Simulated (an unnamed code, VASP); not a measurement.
# Cs3BiCl6: results and run times by method

The system is a crystal of composition Cs3BiCl6. A relaxation of cell and atoms at the r²SCAN+rVV10 level (10 atoms, 4×4×4 k mesh) needed 2.9 min in the unnamed code, on 4 threads of an AMD EPYC (Zen 3).

Starting cell: 10 atoms, space group I4/mmm, edges of 8.498 Å, angles of 119.6°, 119.6° and 90.6°, 43.62 Å³ per atom. Relaxation of cell and atoms, run with the unnamed code. Settings: plane waves to 500 eV with PAW; a 4×4×4 k mesh; no spin polarisation. r²SCAN+rVV10 took 2.9 min on 4 threads of an AMD EPYC (Zen 3). Result: relaxed volume 43.53 Å³/atom, gap 3.48 eV.

The cell is the same as at the start above. Single point with forces and stress, run with VASP 6.6.1. Settings: plane waves to 500 eV with PAW (Bi_d, Cl, Cs_sv); a 4×4×4 k mesh; no spin polarisation; PBEsol. Result: gap 3.19 eV, pressure 0.0 GPa.

The r²SCAN+rVV10 run was launched with `dft run input.yaml --threads 4 --pin off --max-ram 4608MiB --backend cpu --events-out ev --progress --plain --runs-dir out`.

Each time is the wall time of a single run on a host shared with other jobs, which makes it rough. The unnamed code was a development build of December 2026, and later builds may differ in speed. Gaps are read on the k mesh, which can miss the band edges. The results hold for the settings shown, and need not be converged.
